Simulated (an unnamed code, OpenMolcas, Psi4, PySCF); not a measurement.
# SnHOClF2 at 19 levels of theory: results, times and hardware

SnHOClF2 (SMILES [OH][Sn]([F])([F])[Cl]) has 6 atoms, and is taken here as neutral and with spin multiplicity 1. A run at the CCSD(T)/def2-TZVPP level (199 basis functions) took 2.1 min in the unnamed code, on 4 threads of an Arm Neoverse V1.

Neighbour distances: Sn–Cl 2.28 Å, Sn–F 1.88 to 1.89 Å, Sn–O 1.92 Å, O–H 0.96 Å. Single points, computed with the unnamed code. Settings: core potential.

| Method | Basis | Energy (hartree) | Correlation energy (hartree) | HOMO–LUMO gap (eV) | Dipole (D) | Wall time | Hardware | Notes |
| --- | --- | --- | --- | --- | --- | --- | --- | --- |
| LDA | def2-TZVPP (199 functions) | −946.65661 | – | 4.37 | – | 0.95 s | 4 threads, Arm Neoverse V1 |  |
| BLYP-D4 | def2-TZVPP (199 functions) | −950.21526 | – | 4.44 | – | 1.6 s | 4 threads, Arm Neoverse V1 |  |
| B97M-V | def2-TZVPP (199 functions) | −950.07099 | – | 5.27 | – | 6.5 s | 4 threads, Arm Neoverse V1 |  |
| r²SCAN-D4 | def2-TZVPP (199 functions) | −950.21959 | – | 5.17 | 2.58 | 4.1 s | 4 threads, Arm Neoverse V1 | also forces |
| HF | def2-SVP (91 functions) | −946.90062 | – | 14.83 | – | 3.3 s | 1 thread, Arm Neoverse V2 |  |
| BHLYP-D4 | def2-TZVPP (199 functions) | −950.10560 | – | 9.60 | – | 2.5 s | 4 threads, Arm Neoverse V1 |  |
| HSE06-D4 | def2-TZVPP (199 functions) | −949.84815 | – | 6.42 | – | 2.7 s | 4 threads, Arm Neoverse V1 |  |
| PBE0-D4 | def2-TZVPP (199 functions) | −949.86858 | – | 7.20 | – | 2.4 s | 4 threads, Arm Neoverse V1 |  |
| PBE-QIDH | def2-TZVPP (199 functions) | −949.55508 | – | – | – | 4.2 s | 4 threads, Arm Neoverse V1 | 12 frozen orbitals |
| MP2 | def2-QZVPP (353 functions) | −949.01870 | −1.54677 | – | – | 11 s | 4 threads, Arm Neoverse V1 | 12 frozen orbitals |
| RPA@PBE | def2-TZVPP (199 functions) | −949.19769 | −1.83919 | – | – | 4.3 s | 4 threads, Arm Neoverse V1 | 12 frozen orbitals |
| CCSD(T) | def2-TZVPP (199 functions) | −948.73039 | −1.28933 | – | – | 2.1 min | 4 threads, Arm Neoverse V1 | 12 frozen orbitals |

On like hardware and at like settings, PBE-QIDH/def2-TZVPP took about 2.6 times as long as BLYP-D4/def2-TZVPP, RPA@PBE/def2-TZVPP about 2.7 times and CCSD(T)/def2-TZVPP about 78 times. No ratio to BLYP-D4/def2-TZVPP is drawn for r²SCAN-D4/def2-TZVPP or MP2/def2-QZVPP, since the runs differ in settings.

The geometry is the same as above. Single points, run with Psi4 1.11. Settings: def2-SVP (91 functions); core potential.

| Method | Energy (hartree) | Correlation energy (hartree) | HOMO–LUMO gap (eV) | Dipole (D) | Hardware | Notes |
| --- | --- | --- | --- | --- | --- | --- |
| PBE | −949.28550 | – | 4.44 | 2.57 | 1 thread, Intel Xeon Platinum 8259CL (Cascade Lake) |  |
| HF | −946.90062 | – | 14.83 | 3.03 | 1 thread, Intel Xeon Platinum 8259CL (Cascade Lake) |  |
| HSE06 | −949.36945 | – | 6.35 | 2.73 | 1 thread, Intel Xeon 6975P-C (Granite Rapids) |  |
| B2PLYP | −949.11692 | – | – | – | 1 thread, AMD EPYC 9R45 (Zen 5) | 12 frozen orbitals; density fitting for correlation |
| MP2 | −947.70303 | −0.80241 | – | – | 1 thread, Intel Xeon Platinum 8259CL (Cascade Lake) | 12 frozen orbitals |
| MP3 | −947.70695 | −0.80633 | – | – | 1 thread, AMD EPYC 9R45 (Zen 5) | 12 frozen orbitals |
| CCSD(T) | −947.73637 | −0.83575 | – | – | 1 thread, Intel Xeon 6975P-C (Granite Rapids) | 12 frozen orbitals |

No ratio to PBE is drawn for the higher levels, since the runs differ in hardware or settings. MP2 gives 96 % of the correlation energy of CCSD(T).

The geometry is the same as above. Single points, computed with PySCF 2.14.0. Settings: core potential.

| Method | Basis | Energy (hartree) | Correlation energy (hartree) | HOMO–LUMO gap (eV) | Dipole (D) | Hardware | Notes |
| --- | --- | --- | --- | --- | --- | --- | --- |
| PBE | def2-SVP (91 functions) | −949.28548 | – | 4.44 | 2.57 | 1 thread, Arm Neoverse V1 |  |
| r²SCAN | def2-SVP (91 functions) | −949.67728 | – | 5.12 | 2.66 | 1 thread, Arm Neoverse V1 |  |
| HF | def2-SVP (91 functions) | −946.90062 | – | 14.83 | 3.03 | 1 thread, Intel Xeon at 2.7 GHz | also forces |
| B3LYP | def2-SVP (91 functions) | −949.82066 | – | 6.54 | 2.72 | 1 thread, Arm Neoverse V1 |  |
| B2PLYP | def2-SVP (91 functions) | −949.11689 | – | – | – | 1 thread, Arm Neoverse V1 | 12 frozen orbitals |
| MP2 | def2-TZVP (186 functions) | −948.67546 | −1.23620 | – | – | 1 thread, Intel Xeon at 2.7 GHz | 12 frozen orbitals; also forces |
| CCSD(T) | def2-SVP (91 functions) | −947.73637 | −0.83575 | – | – | 1 thread, Arm Neoverse V1 | 12 frozen orbitals |

The geometry is the same as above. Single points, run with OpenMolcas 26.06. Settings: def2-SVP (91 functions); core potential. Each run used 1 thread of an Intel Xeon Platinum 8259CL (Cascade Lake).

| Method | Energy (hartree) | Correlation energy (hartree) | HOMO–LUMO gap (eV) | Dipole (D) | Notes |
| --- | --- | --- | --- | --- | --- |
| PBE | −949.28548 | – | 4.44 | 2.57 | also forces |
| r²SCAN | −949.67724 | – | 5.12 | 2.66 | also forces |
| HF | −946.90062 | – | 14.83 | 3.03 | also forces |
| PBE0 | −949.32728 | – | 7.18 | 2.73 | also forces |
| B2PLYP | −949.11689 | – | – | – | 12 frozen orbitals |
| MP2 | −947.70303 | −0.80241 | – | – | 12 frozen orbitals |

The CCSD(T)/def2-TZVPP run was launched with `dft run in.yaml --threads 4 --pin off --events-out ev --progress --plain --max-ram 10444MiB`.

Each time is the wall time of a single run on a shared host, where other jobs can slow it. The times of the unnamed code are those of a development build of December 2026. Unless noted, its times include a search for a lower state from other starts. Results belong to these settings; their convergence is not shown here.
